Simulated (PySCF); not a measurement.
C7H14 at 2 levels of theory: results, times and hardware

C7H14 (SMILES C=C(CC)CCC) has 21 atoms, and is taken here as neutral and with spin multiplicity 1. An NMR calculation at the PBE0/pcSseg-1 level (189 basis functions) finished in 35 s in PySCF, on 1 thread of an Arm Neoverse V1. Every run below took under a minute.

Neighbour distances: C–C 1.32 to 1.53 Å, C–H 1.08 to 1.09 Å. NMR calculations, run with PySCF 2.14.0 (with in-house routines). Settings: density fitting. Each one ran with 1 thread of an Arm Neoverse V1.

Method     Basis                     Mean C shielding (ppm)  Mean H shielding (ppm)  HOMO–LUMO gap (eV)  Wall time  Notes
CAM-B3LYP  6-31G-J (140 functions)   134.2                   30.97                   10.44               23 s
PBE0       pcSseg-1 (189 functions)  127.8                   29.73                   7.67                35 s       also field gradients and fields on a grid

No ratio is drawn from the two times, since the runs differ in settings.

Times are wall-clock times, each measured once on a host shared with other jobs, which makes it rough. The results hold for the settings shown, and need not be converged.
